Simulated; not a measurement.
# How long does r²SCAN take for PdSn2?

The system is a periodic cell of composition PdSn2. A relaxation of cell and atoms at the r²SCAN level (24 atoms, 5×5×5 k mesh) finished in 3.2 min, on 6 threads of an Intel Xeon Platinum 8375C (Ice Lake). Every run below took under ten minutes.

Starting cell: 24 atoms, space group I4_1/acd, edges of 13.013 Å, angles of 151.1°, 151.1° and 41.3°, 21.37 Å³ per atom. Relaxations of cell and atoms, run with an electronic-structure code. Settings: no spin polarisation.

| Method | Basis | k mesh | Relaxed volume (Å³/atom) | Gap (eV) | Wall time | Hardware |
| --- | --- | --- | --- | --- | --- | --- |
| PBE | PAW, 420 eV | 8×8×8 | 22.50 | none | 7.5 min | 8 threads, Arm Neoverse V1 |
| r²SCAN | PAW (an earlier set), 500 eV | 5×5×5 | 21.89 | none | 3.2 min | 6 threads, Intel Xeon Platinum 8375C (Ice Lake) |

No cost ratio is given, since the runs differ in hardware and settings.

The r²SCAN run was launched with `dft run input.yaml --threads 6 --pin off --max-ram 14336MiB --backend cpu --events-out ev --progress --plain --runs-dir out`.

Times are wall-clock times, each measured once on a host shared with other jobs, which makes it rough. The program was a development build of December 2026, and later builds may differ in speed. Results belong to these settings; their convergence is not shown here.
